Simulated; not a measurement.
# How long does CCSD(T) take for CHFInO?

CHFInO (SMILES F[CH][O][In]) has 5 atoms, and is taken here as neutral and with spin multiplicity 2. A run at the CCSD(T)/def2-SVP level (73 basis functions) needed 15 s, on 1 thread of an Intel Xeon 6975P-C (Granite Rapids).

Neighbour distances: In–O 2.41 Å, C–F 1.38 Å, C–O 1.26 Å, C–H 1.11 Å. Single points, computed with an electronic-structure code. Settings: unrestricted; core potential. Each one ran with 1 thread of an Intel Xeon 6975P-C (Granite Rapids).

| Method | Basis | Energy (hartree) | Correlation energy (hartree) | Dipole (D) | Wall time | Notes |
| --- | --- | --- | --- | --- | --- | --- |
| PBE0 | def2-TZVPD (182 functions) | −403.77133 | – | 3.12 | 7.2 s | also forces |
| MP2 | def2-TZVPP (157 functions) | −402.93707 | −0.90321 | – | 9.9 s | 7 frozen orbitals |
| CCSD(T) | def2-SVP (73 functions) | −402.36488 | −0.60075 | – | 15 s | 7 frozen orbitals |

No ratio to PBE0/def2-TZVPD is drawn for MP2/def2-TZVPP or CCSD(T)/def2-SVP, since the runs differ in settings.

Another geometry was used too. Neighbour distances: In–O 2.23 Å, C–F 1.49 Å, C–O 1.28 Å, C–H 1.09 Å. Single point, run with an electronic-structure code. Settings: def2-SVP (73 functions); unrestricted; no search from other starts; core potential. r²SCAN-D4 took 1.8 s on 1 thread of an Intel Xeon 6975P-C (Granite Rapids). Result: energy −403.69764 hartree.

The CCSD(T)/def2-SVP run was launched with `dft run input.yaml --threads 1 --pin off --max-ram 2610MiB --events-out events.jsonl --progress --plain --runs-dir runs`.

Times are wall-clock times, each measured once on a host shared with other jobs, which makes it rough. The program was a development build of December 2026, and later builds may differ in speed. Unless noted, its times include a search for a lower state from other starts. Results belong to these settings; their convergence is not shown here.
